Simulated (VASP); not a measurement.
# What PBE and B3LYP cost for Se

The system is a crystal of composition Se. A run at the B3LYP level (2 atoms, 4×4×4 k mesh) needed 2.8 min in VASP, with 1 MPI rank on an AMD EPYC (Zen 5). Every run below took under five minutes.

Cell: 2 atoms, space group Fd-3m, edges of 4.420 Å, angles of 60°, 30.53 Å³ per atom. Single points, computed with VASP 6.6.1. Settings: no spin polarisation.

| Method | Basis | k mesh | Gap (eV) | Pressure (GPa) | Wall time | Hardware |
| --- | --- | --- | --- | --- | --- | --- |
| PBE | PAW (Se), 520 eV | 4×4×4 | none | 1.9 | 4.2 s | 1 MPI rank, AMD EPYC 9R45 (Zen 5) |
| r²SCAN | PAW (Se), 520 eV | 5×5×5 | none | 0.7 | 87 s | 1 MPI rank, AMD EPYC 7R13 (Zen 3) |
| B3LYP | PAW (Se), 400 eV | 4×4×4 | none | 2.9 | 2.8 min | 1 MPI rank, AMD EPYC (Zen 5) |

No ratio to PBE is drawn for r²SCAN or B3LYP, since the runs differ in hardware and settings. The times of r²SCAN and B3LYP include a first step with PBE, which took 16 s and 4.6 s.

Starting cell: 2 atoms, space group Fd-3m, edges of 4.257 Å, angles of 60°, 27.27 Å³ per atom. Relaxations of cell and atoms, computed with VASP 6.6.1. Settings: plane waves to 600 eV with PAW (Se); a 7×7×7 k mesh; no spin polarisation.

| Method | Relaxed volume (Å³/atom) | Gap (eV) | Wall time | Hardware |
| --- | --- | --- | --- | --- |
| PBE | 31.67 | none | 46 s | 1 MPI rank, Intel Xeon Platinum 8259CL (Cascade Lake) |
| r²SCAN | 30.94 | none | 63 s | 1 MPI rank, Intel Xeon 6975P-C (Granite Rapids) |

No cost ratio is given, since the runs differ in hardware and settings. The cell relaxes to 30.94 Å³ per atom with r²SCAN, against 31.67 with PBE. The time of r²SCAN includes a first step with PBE, which took 4.2 s.

Each step of the B3LYP run was launched with `mpirun -np 1 vasp_std > vasp.out`.

Times are wall-clock times, each measured once on a shared host, where other jobs can slow it. The results hold for the settings shown, and need not be converged.
